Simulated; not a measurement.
# How long does r²SCAN take for Tl2Br3?

The system is a crystal of composition Tl2Br3. A relaxation of cell and atoms at the r²SCAN level (5 atoms, 6×6×4 k mesh) took 3.4 min, on 1 thread of an AMD EPYC 7R43 (Zen 3). Every run below took under five minutes.

Starting cell: 5 atoms, space group P-3m1, edges of 4.744, 4.744 and 7.381 Å, angles of 90°, 90° and 120°, 28.77 Å³ per atom. Relaxations of cell and atoms, computed with an electronic-structure code. Settings: a 6×6×4 k mesh; no spin polarisation.

| Method | Basis | Relaxed volume (Å³/atom) | Gap (eV) | Wall time | Hardware |
| --- | --- | --- | --- | --- | --- |
| PBE | PAW, 420 eV | 36.38 | none | 51 s | 1 thread, Arm Neoverse V1 |
| r²SCAN | PAW, 500 eV | 34.91 | none | 3.4 min | 1 thread, AMD EPYC 7R43 (Zen 3) |

No cost ratio is given, since the runs differ in hardware and settings.

The r²SCAN run was launched with `dft run input.yaml --threads 1 --pin off --max-ram 2560MiB --backend cpu --events-out ev --progress --plain --runs-dir out`.

Each time is the wall time of a single run on a shared host, where other jobs can slow it. The program was a development build of December 2026, and later builds may differ in speed. Results belong to these settings; their convergence is not shown here.
